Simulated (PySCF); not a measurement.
Timings for C5H6N2O2: BP86 and PBE0

C5H6N2O2 has 15 atoms, and is taken here as neutral and with spin multiplicity 1. An NMR calculation at the PBE0/6-311G** level (198 basis functions) took 25 s in PySCF, on 1 thread of an Arm Neoverse V1. Every run below took under a minute.

Neighbour distances include: C–O 1.20 to 1.42 Å, N–N 1.32 Å, C–N 1.33 to 1.36 Å, C–C 1.39 to 1.47 Å. NMR calculations, run with PySCF 2.14.0 (with in-house routines). Settings: density fitting. Hardware for each run: 1 thread of an Arm Neoverse V1.

Method  Basis                     Mean C shielding (ppm)  Mean H shielding (ppm)  HOMO–LUMO gap (eV)  Wall time  Notes
BP86    pcSseg-1 (183 functions)  59.1                    25.12                   4.46                20 s       continuum solvent, acetone
PBE0    6-311G** (198 functions)  67.3                    25.69                   6.40                25 s

No ratio is drawn from the two times, since the runs differ in settings.

Each time is the wall time of a single run on a host shared with other jobs, which makes it rough. Results belong to these settings; their convergence is not shown here.
